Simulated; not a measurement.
# Timings for CH3AlGaSi: HF and r²SCAN

CH3AlGaSi (SMILES [AlH2][C][Si][Ga].[H]) has 7 atoms, and is taken here as neutral and with spin multiplicity 2. A run at the r²SCAN-D4/def2-SVP level (97 basis functions) needed 5.4 s, on 2 threads of an Intel Xeon Platinum 8375C (Ice Lake). Every run below took under a minute.

Neighbour distances: Ga–Si 2.72 Å, Si–C 1.76 Å, Al–C 1.94 Å, Al–H 1.56 Å. No bond of normal length joins CH2AlGaSi and H, which come within 2.05 Å. Single points, computed with an electronic-structure code. Settings: unrestricted. Each run used 2 threads of an Intel Xeon Platinum 8375C (Ice Lake).
- r²SCAN-D4 (def2-SVP, 97 functions; no search from other starts): 5.4 s; energy −2495.97888 hartree
- HF (STO-3G, 44 functions): 12 s; energy −2464.53900 hartree

No cost ratio is given, since the runs differ in settings. ⟨S²⟩ of the unrestricted determinant reaches 2.51, against 0.75 for a pure spin state.

The r²SCAN-D4/def2-SVP run was launched with `dft run input.yaml --threads 2 --pin off --max-ram 4350MiB --events-out events.jsonl --progress --plain --runs-dir runs`.

Times are wall-clock times, each measured once on a host shared with other jobs, which makes it rough. The times of the program are those of a development build of December 2026. Unless noted, its times include a search for a lower state from other starts. The results hold for the settings shown, and need not be converged.
